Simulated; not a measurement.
# Timings for Ga4P4: PBE, PBE0 and more

Ga4P4 has 8 atoms, and is taken here as neutral and with spin multiplicity 3, which need not be its ground state. A run at the PBE0-D4/def2-SVP level (200 basis functions) took 56 s, on 4 threads of an Arm Neoverse V2.

Neighbour distances: Ga–Ga 2.99 Å, Ga–P 2.52 Å, P–P 2.29 Å. Single points, computed with an electronic-structure code. Settings: def2-SVP (200 functions); unrestricted; no search from other starts. Each one ran with 4 threads of an Arm Neoverse V2.

| Method | Energy (hartree) | Wall time | Notes |
| --- | --- | --- | --- |
| PBE-D4 | −9061.77456 | 18 s | started from an earlier run |
| r²SCAN-D4 | −9063.38212 | 92 s | started from an earlier run |
| PBE0-D4 | −9062.00855 | 56 s |  |

No ratio to PBE-D4 is drawn for r²SCAN-D4 or PBE0-D4, because of different settings or a start from an earlier run.

The PBE0-D4 run was launched with `dft run in.yaml --threads 4 --pin off --events-out ev --progress --plain --max-ram 4787MiB`.

Each time is the wall time of a single run on a host shared with other jobs, which makes it rough. The program was a development build of December 2026, and later builds may differ in speed. Results belong to these settings; their convergence is not shown here.
